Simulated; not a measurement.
# The cost of calculations on C3H7F4OTa

C3H7F4OTa has 16 atoms, and is taken here as neutral and with spin multiplicity 1. A run at the CCSD(T)/def2-SVP level (170 basis functions) took 54 s, on 8 threads of an Intel Xeon Platinum 8488C (Sapphire Rapids). Every run below took under a minute.

Neighbour distances: Ta–F 1.90 to 1.94 Å, Ta–O 1.78 Å, C–C 1.41 to 1.45 Å, C–H 1.09 to 1.19 Å. No bond of normal length joins TaOF4 and C3H7, which come within 1.64 Å. The geometry comes from a search for a transition state. Single points, computed with an electronic-structure code. Settings: core potential. Each run used 8 threads of an Intel Xeon Platinum 8488C (Sapphire Rapids).

| Method | Basis | Energy (hartree) | Dipole (D) | Wall time | Notes |
| --- | --- | --- | --- | --- | --- |
| LDA | def2-TZVPP | −646.42292 | 9.31 | 2.4 s | also forces |
| PBE-D4 | def2-TZVPP | −650.13084 | 9.29 | 3.3 s | also forces |
| B97M-V | def2-TZVPP | −650.54471 | 9.70 | 10 s | also forces |
| r²SCAN-D4 | def2-TZVPP | −650.47183 | 9.63 | 5.1 s | also forces |
| B3LYP-D4 | def2-TZVPP | −650.74473 | 9.83 | 6.3 s | also forces |
| PBE0-D4 | def2-TZVPP | −650.07982 | 9.88 | 6.3 s | also forces |
| ωB97M-V | def2-TZVPP | −650.42538 | 10.00 | 11 s | also forces |
| B2PLYP | def2-TZVPP | −650.21232 | – | 8.0 s |  |
| MP2 | def2-TZVPP | −649.35451 | – | 6.8 s |  |
| CCSD(T) | def2-SVP (170 functions) | −648.17173 | – | 54 s |  |

At the same numerical settings on the same kind of machine, r²SCAN-D4/def2-TZVPP took about 1.6 times as long as PBE-D4/def2-TZVPP, and ωB97M-V/def2-TZVPP about 3.4 times. No ratio to PBE-D4/def2-TZVPP is drawn for B2PLYP/def2-TZVPP, MP2/def2-TZVPP or CCSD(T)/def2-SVP, since the runs differ in settings.

The CCSD(T)/def2-SVP run was launched with `dft run input.yaml --threads 8 --pin off --max-ram 18432MiB --backend cpu --events-out ev --progress --plain --runs-dir out`.

Each time is the wall time of a single run on a shared host, where other jobs can slow it. The times of the program are those of a development build of December 2026. Unless noted, its times include a search for a lower state from other starts. The results hold for the settings shown, and need not be converged.
